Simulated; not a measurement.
What MP2 and CCSD(T) cost for C4H7BOS

C4H7BOS (SMILES CCB1OC=CS1) has 14 atoms, and is taken here as neutral and with spin multiplicity 3, which need not be its ground state. A run at the CCSD(T)/def2-SVP level (137 basis functions) took 94 s, on 4 threads of an Arm Neoverse V1. Every run below took under five minutes.

Neighbour distances include: C–S 1.76 Å, B–S 1.87 Å, C–O 1.39 Å, B–O 1.37 Å. Single points, run with an electronic-structure code. Settings: unrestricted. Each run used 4 threads of an Arm Neoverse V1.

Method   Basis                       Energy (hartree)  Correlation energy (hartree)  Wall time  Notes
MP2      def2-TZVPP (326 functions)  −653.83454        −1.11372                      14 s       11 frozen orbitals
CCSD(T)  def2-SVP (137 functions)    −653.28921        −0.99335                      94 s       11 frozen orbitals

No cost ratio is given, since the runs differ in settings.

The CCSD(T)/def2-SVP run was launched with:
    dft run input.yaml --threads 4 --pin off --max-ram 7830MiB --events-out events.jsonl --progress --plain --runs-dir runs

Each time is the wall time of a single run on a shared host, where other jobs can slow it. The times of the program are those of a development build of December 2026. Unless noted, its times include a search for a lower state from other starts. The results hold for the settings shown, and need not be converged.
